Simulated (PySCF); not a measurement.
# Timings for C14H12: ωB97X-D and PBE0

C14H12 (SMILES c1ccc2c(c1)CCc1ccccc1-2) has 26 atoms, and is taken here as neutral and with spin multiplicity 1. An NMR calculation at the PBE0/pcSseg-1 level (298 basis functions) finished in 2.2 min in PySCF, on 1 thread of an Arm Neoverse V1.

Neighbour distances: C–C 1.39 to 1.52 Å, C–H 1.09 to 1.11 Å. NMR calculations, computed with PySCF 2.14.0 (with in-house routines). Settings: pcSseg-1 (298 functions); density fitting. Each one ran with 1 thread of an Arm Neoverse V1.
- PBE0 (also field gradients): 2.2 min; mean C shielding 64.2 ppm, mean H shielding 25.38 ppm, HOMO–LUMO gap 5.28 eV
- ωB97X-D: 2.6 min; mean C shielding 63.4 ppm, mean H shielding 25.48 ppm, HOMO–LUMO gap 8.58 eV

No cost ratio is given, since the runs differ in settings.

Times are wall-clock times, each measured once on a host shared with other jobs, which makes it rough. Results belong to these settings; their convergence is not shown here.
